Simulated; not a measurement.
# Timings for Be11O11: PBE, RPA@PBE and more

Be11O11 has 22 atoms, and is taken here as neutral and with spin multiplicity 1. A run at the RPA@PBE/def2-SVP level (253 basis functions) took 14 s, on 4 threads of an Intel Xeon Platinum 8488C (Sapphire Rapids), building on an earlier run. Every run below took under a minute.

Neighbour distances: Be–O 1.53 to 1.65 Å, Be–Be 2.06 to 2.13 Å. Single points, run with an electronic-structure code. Settings: no search from other starts; started from an earlier run. Hardware for each run: 4 threads of an Intel Xeon Platinum 8488C (Sapphire Rapids).

| Method | Basis | Energy (hartree) | Correlation energy (hartree) | HOMO–LUMO gap (eV) | Wall time | Notes |
| --- | --- | --- | --- | --- | --- | --- |
| PBE-D4 | def2-SVP (253 functions) | −989.34207 | – | 5.39 | 6.0 s |  |
| r²SCAN-D4 | def2-TZVP (550 functions) | −991.26107 | – | 5.82 | 20 s |  |
| HF | 6-31G (198 functions) | −985.94931 | – | 15.05 | 3.4 s |  |
| B3LYP-D4 | 6-31G (198 functions) | −991.29192 | – | 7.33 | 6.5 s |  |
| PBE0-D4 | def2-SVP (253 functions) | −989.38102 | – | 7.82 | 9.5 s |  |
| MP2 | def2-SVP (253 functions) | −987.63096 | −2.34679 | – | 9.0 s | 11 frozen orbitals |
| RPA@PBE | def2-SVP (253 functions) | −988.51959 | −3.40826 | – | 14 s | 11 frozen orbitals |

No ratio to PBE-D4/def2-SVP is drawn for the higher levels, because of different settings or a start from an earlier run.

The RPA@PBE/def2-SVP run was launched with `dft run in.yaml --threads 4 --pin off --events-out ev --progress --plain --max-ram 9574MiB`.

Each time is the wall time of a single run on a host shared with other jobs, which makes it rough. The program was a development build of December 2026, and later builds may differ in speed. Results belong to these settings; their convergence is not shown here.
